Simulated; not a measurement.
# The cost of calculations on CH5CaSi

CH5CaSi has 8 atoms, and is taken here with a charge of −1 and with spin multiplicity 3, which need not be its ground state. A run at the CCSD(T)/def2-SVPD level (111 basis functions) finished in 38 s, on 2 threads of an Intel Xeon at 2.5 GHz (Skylake/Cascade Lake). Every run below took under a minute.

Neighbour distances include: Ca–Si 3.14 Å, Ca–C 2.62 Å, Si–C 1.85 Å, Ca–H 2.11 to 2.46 Å. Single points, run with an electronic-structure code. Settings: unrestricted. Each one ran with 2 threads of an Intel Xeon at 2.5 GHz (Skylake/Cascade Lake).
- MP2 (def2-TZVPPD, 206 functions; 11 frozen orbitals): 14 s; energy −1006.91657 hartree, correlation energy −0.51081 hartree
- CCSD(T) (def2-SVPD, 111 functions; 11 frozen orbitals): 38 s; energy −1006.64268 hartree, correlation energy −0.46606 hartree

No ratio is drawn from the two times, since the runs differ in settings.

The CCSD(T)/def2-SVPD run was launched with `dft run input.yaml --threads 2 --pin off --max-ram 4350MiB --events-out events.jsonl --progress --plain --runs-dir runs`.

Each time is the wall time of a single run on a shared host, where other jobs can slow it. The times of the program are those of a development build of December 2026. Unless noted, its times include a search for a lower state from other starts. The results hold for the settings shown, and need not be converged.
